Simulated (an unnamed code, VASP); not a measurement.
# Timings for RbMgCO3F: PBE, HSE06 and more

The system is a periodic cell of composition RbMgCO3F. A run at the HSE06 level (21 atoms, 6×6×2 k mesh) took 7.7 min in the unnamed code, on 6 threads of an Intel Xeon Platinum 8488C (Sapphire Rapids).

Cell: 21 atoms, space group P-62m, edges of 9.019, 9.019 and 3.938 Å, angles of 90°, 90° and 120°, 13.21 Å³ per atom. Single points with forces, stress, DOS, Bader charges, populations and fields on a grid, computed with the unnamed code. Settings: no spin polarisation. Each one ran with 6 threads of an Intel Xeon Platinum 8488C (Sapphire Rapids).

| Method | Basis | k mesh | Gap (eV) | Pressure (GPa) | Largest force (eV/Å) | Wall time | Notes |
| --- | --- | --- | --- | --- | --- | --- | --- |
| r²SCAN | PAW (an earlier set), 500 eV | 6×6×8 | 5.57 | 0.0 | 0.007 | 1.8 min | also bands on a path |
| HSE06 | PAW (an earlier set), 420 eV | 6×6×2 | 6.77 | −0.1 | 0.500 | 7.7 min | also bands on a path |
| PBE0 | PAW (an earlier set), 420 eV | 6×6×2 | 7.53 | −0.2 | 0.499 | 2.8 min |  |

No ratio to r²SCAN is drawn for HSE06 or PBE0, since the runs differ in settings.

Another cell: 21 atoms, space group P-62m, edges of 9.016, 9.016 and 3.940 Å, angles of 90°, 90° and 120°, 13.21 Å³ per atom. Single points with forces and stress, computed with VASP 6.6.1. Settings: a 3×3×6 k mesh; no spin polarisation.

| Method | Basis | Gap (eV) | Pressure (GPa) | Largest force (eV/Å) | Notes |
| --- | --- | --- | --- | --- | --- |
| PBE | PAW (C, F, Mg, O, Rb_sv), 600 eV | 4.95 | 3.1 | 0.278 |  |
| r²SCAN | PAW (C, F, Mg, O, Rb_sv), 580 eV | 5.57 | −0.6 | 0.148 | also field gradients |

Starting cell: 21 atoms, space group P-62m, edges of 9.016, 9.016 and 3.940 Å, angles of 90°, 90° and 120°, 13.21 Å³ per atom. Relaxation of cell and atoms, run with the unnamed code. Settings: plane waves to 500 eV with PAW (an earlier set); a 6×6×6 k mesh; no spin polarisation. r²SCAN took 1.8 min on 6 threads of an Intel Xeon Platinum 8488C (Sapphire Rapids). Result: relaxed volume 13.21 Å³/atom, gap 5.57 eV.

The HSE06 run was launched with `dft run input.yaml --threads 6 --pin off --max-ram 14336MiB --backend cpu --events-out ev --progress --plain --runs-dir out`.

Times are wall-clock times, each measured once on a shared host, where other jobs can slow it. The unnamed code was a development build of December 2026, and later builds may differ in speed. Gaps are read on the k mesh, which can miss the band edges. The 6×6×2 mesh is coarse, and a denser one would cost more. Results belong to these settings; their convergence is not shown here.
